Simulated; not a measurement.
NaCmTe2 at 2 levels of theory: results, times and hardware

The system is a crystal of composition NaCmTe2. A run at the HSE06 level (4 atoms, 4×4×4 k mesh) needed 97 s, on 2 threads of an Intel Xeon 6975P-C (Granite Rapids), building on an earlier run. Every run below took under five minutes.

Cell: 4 atoms, space group R-3m, edges of 8.013 Å, angles of 32.7°, 33.45 Å³ per atom. Single points with forces, stress and populations, computed with an electronic-structure code. Settings: plane waves to 420 eV with PAW. Hardware for each run: 2 threads of an Intel Xeon 6975P-C (Granite Rapids).

Method  k mesh  Gap (eV)  Pressure (GPa)  Largest force (eV/Å)  Net moment (μB)  Wall time  Notes
PBE+U   6×6×6   none      −0.4            0.014                 –                14 s       U = 4 eV on Cm; no spin polarisation
HSE06   4×4×4   1.47      −0.5            0.086                 7.00             97 s       spin-polarised; started from an earlier run; also fields on a grid

No ratio is drawn from the two times, since the runs differ in settings.

The HSE06 run was launched with:
    dft run input.yaml --threads 2 --pin off --max-ram 3072MiB --backend cpu --events-out ev --progress --plain --runs-dir out

Each time is the wall time of a single run on a shared host, where other jobs can slow it. The program was a development build of December 2026, and later builds may differ in speed. With spin, its times can include a search for a lower state. Gaps are read on the k mesh, which can miss the band edges. Some runs may not have reached the lowest state. Results belong to these settings; their convergence is not shown here.
